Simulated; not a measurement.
# C2H8SSeSi: results and run times by method

C2H8SSeSi (SMILES [SiH3]SCC[SeH]) has 13 atoms, and is taken here as neutral and with spin multiplicity 1. A run at the r²SCAN-D4/def2-SVP level (136 basis functions) needed 2.1 s, on 4 threads of an Arm Neoverse V1. Every run below took under ten seconds.

Neighbour distances include: C–Se 1.99 Å, Si–S 2.15 Å, C–S 1.83 Å, C–C 1.51 Å. Single points, computed with an electronic-structure code. Hardware for each run: 4 threads of an Arm Neoverse V1.

| Method | Basis | Energy (hartree) | Wall time | Notes |
| --- | --- | --- | --- | --- |
| r²SCAN-D4 | def2-SVP (136 functions) | −3169.59361 | 2.1 s | no search from other starts |
| HF | STO-3G (54 functions) | −3131.82170 | 0.24 s |  |

No ratio is drawn from the two times, since the runs differ in settings.

The r²SCAN-D4/def2-SVP run was launched with `dft run input.yaml --threads 4 --pin off --max-ram 7830MiB --events-out events.jsonl --progress --plain --runs-dir runs`.

Times are wall-clock times, each measured once on a shared host, where other jobs can slow it. The program was a development build of December 2026, and later builds may differ in speed. Unless noted, its times include a search for a lower state from other starts. Results belong to these settings; their convergence is not shown here.
